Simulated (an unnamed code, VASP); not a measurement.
Sn3Si29: results and run times by method

The system is a periodic cell of composition Sn3Si29. A run at the HSE06 level (64 atoms, 1×1×1 k mesh) finished in 5.7 min in the unnamed code, on 7 threads of an Arm Neoverse V2.

Cell: 64 atoms, space group P1, edges of 11.075 Å, angles of 90°, 21.23 Å³ per atom. Single points with forces, populations and analysis of states, run with the unnamed code. Settings: a 1×1×1 k mesh; no spin polarisation. Each run used 7 threads of an Arm Neoverse V2.

Method  Basis        Gap (eV)  Largest force (eV/Å)  Wall time
r²SCAN  PAW, 500 eV  0.66      0.126                 45 s
HSE06   PAW, 420 eV  1.07      0.136                 5.7 min

No ratio is drawn from the two times, since the runs differ in settings.

The cell is the same as above. Single points with forces and stress, run with VASP 6.6.1. Settings: plane waves to 520 eV with PAW (Si, Sn_d); no spin polarisation. Hardware for each run: 1 MPI rank on an Intel Xeon Platinum 8559C (Emerald Rapids).

Method  k mesh         Gap (eV)  Pressure (GPa)  Largest force (eV/Å)  Notes
PBEsol  1×1×1 shifted  1.31      0.1             0.025                 also fields on a grid
r²SCAN  1×1×1          0.67      0.8             0.128

The HSE06 run was launched with:
    dft run in.yaml --threads 7 --pin off --max-ram 13300MiB --runs-dir r --events-out ev --progress --plain

Times are wall-clock times, each measured once on a shared host, where other jobs can slow it. The unnamed code was a development build of December 2026, and later builds may differ in speed. Gaps are read on the k mesh, which can miss the band edges. Results belong to these settings; their convergence is not shown here.
